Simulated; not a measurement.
# Si2N2 at 2 levels of theory: results, times and hardware

Si2N2 (SMILES [Si-]#[N+][N+]#[Si-]) has 4 atoms, and is taken here as neutral and with spin multiplicity 3, which need not be its ground state. A run at the PBE0/def2-TZVPD level (160 basis functions) needed 7.8 s, on 2 threads of an Intel Xeon 6975P-C (Granite Rapids). Every run below took under ten seconds.

Neighbour distances: Si–N 1.58 Å, N–N 1.26 Å. Single point, computed with an electronic-structure code. Settings: def2-TZVPD (160 functions); unrestricted. PBE0 took 7.8 s on 2 threads of an Intel Xeon 6975P-C (Granite Rapids). Result: energy −688.03569 hartree.

Another geometry was used too. Neighbour distances: Si–N 1.59 Å, N–N 1.29 Å. Single point, run with an electronic-structure code. Settings: def2-SVP (64 functions); unrestricted; no search from other starts. r²SCAN-D4 took 3.9 s on 2 threads of an Intel Xeon 6975P-C (Granite Rapids). Result: energy −687.96680 hartree.

The PBE0/def2-TZVPD run was launched with `dft run input.yaml --threads 2 --pin off --max-ram 4350MiB --events-out events.jsonl --progress --plain --runs-dir runs`.

Each time is the wall time of a single run on a shared host, where other jobs can slow it. The times of the program are those of a development build of December 2026. Unless noted, its times include a search for a lower state from other starts. Results belong to these settings; their convergence is not shown here.
